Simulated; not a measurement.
# Timings for TiMo23S48: PBE, HSE06 and more

The system is a supercell of composition TiMo23S48 with a charge of −2 per cell. A run at the HSE06 level (72 atoms, 1×1×1 shifted k mesh) needed 24 s, on one NVIDIA H100 GPU and 4 threads of an AMD EPYC 7R13 (Zen 3), building on an earlier run.

Cell: 72 atoms, edges of 10.816, 10.816 and 12.083 Å, angles of 90°, 90° and 120°, 17.00 Å³ per atom. Single points with forces, run with an electronic-structure code. Settings: no spin polarisation. Hardware for each run: one NVIDIA H100 GPU and 4 threads of an AMD EPYC 7R13 (Zen 3).

| Method | Basis | k mesh | Gap (eV) | Largest force (eV/Å) | Wall time | Notes |
| --- | --- | --- | --- | --- | --- | --- |
| PBE | PAW (an earlier set), 420 eV | 2×2×2 shifted | 0.87 | 0.050 | 8.7 s | started from an earlier run; also populations and analysis of states |
| r²SCAN | PAW (an earlier set), 500 eV | 1×1×1 shifted | 1.33 | 0.210 | 4.2 s |  |
| HSE06 | PAW (an earlier set), 420 eV | 1×1×1 shifted | 1.78 | 0.561 | 24 s | started from an earlier run; also populations and analysis of states |

No ratio to PBE is drawn for r²SCAN or HSE06, since the runs differ in settings.

Times are wall-clock times, each measured once on a shared host, where other jobs can slow it. Other jobs may have used the GPU too. The times of the program are those of a development build of December 2026. Gaps lie between the cell's highest filled and lowest empty level on the k mesh. Results belong to these settings; their convergence is not shown here.
